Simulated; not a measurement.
# What PBE and PBE0-DH cost for Al2N2H6F2

Al2N2H6F2 has 12 atoms, and is taken here with a charge of −1 and with spin multiplicity 2. A run at the PBE0-DH/def2-SVPD level (182 basis functions) finished in 37 s, on 4 threads of an Intel Xeon at 2.5 GHz. Every run below took under five minutes.

Neighbour distances include: Al–Al 2.79 Å, Al–F 1.67 Å, Al–N 1.94 Å, Al–H 1.58 Å. Single points, computed with an electronic-structure code. Settings: unrestricted. Each one ran with 4 threads of an Intel Xeon at 2.5 GHz.
- PBE (aug-cc-pVTZ, 422 functions; density fitting; also forces): 3.9 min; energy −797.51242 hartree
- PBE0-DH (def2-SVPD, 182 functions; 14 frozen orbitals): 37 s; energy −796.95724 hartree

No ratio is drawn from the two times, since the runs differ in settings.

The PBE0-DH/def2-SVPD run was launched with `dft run in.yaml --threads 4 --pin off --events-out ev --progress --plain --max-ram 11315MiB`.

Times are wall-clock times, each measured once on a shared host, where other jobs can slow it. The program was a development build of December 2026, and later builds may differ in speed. Unless noted, its times include a search for a lower state from other starts. Results belong to these settings; their convergence is not shown here.
